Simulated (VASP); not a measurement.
# How long does r²SCAN take for K8MgZn7F24?

The system is a periodic cell of composition K8MgZn7F24. A run at the r²SCAN level (40 atoms, 1×1×1 shifted k mesh) finished in 45 min in VASP, with 1 MPI rank on an Intel Xeon Platinum 8259CL (Cascade Lake).

Cell: 40 atoms, edges of 8.089 Å, angles of 90°, 13.23 Å³ per atom. Single points with forces and stress, computed with VASP 6.6.1. Settings: plane waves to 520 eV with PAW (F, K_sv, Mg, Zn); a 1×1×1 shifted k mesh; no spin polarisation; symmetry off. Each one ran with 1 MPI rank on an Intel Xeon Platinum 8259CL (Cascade Lake).
- PBEsol: 15 min; gap 4.98 eV, pressure 0.3 GPa, largest force 0.083 eV/Å
- r²SCAN (also fields on a grid): 45 min; gap 5.89 eV, pressure −0.2 GPa, largest force 0.139 eV/Å

No ratio is drawn from the two times, since the runs differ in settings. From PBEsol to r²SCAN the gap goes from 4.98 to 5.89 eV. The time of r²SCAN includes a first step with PBE, which took 13 min.

Each step of the r²SCAN run was launched with `mpirun -np 1 vasp_std > vasp.out`.

Times are wall-clock times, each measured once on a host shared with other jobs, which makes it rough. Gaps are read on the k mesh, which can miss the band edges. The 1×1×1 mesh is coarse, and a denser one would cost more. Results belong to these settings; their convergence is not shown here.
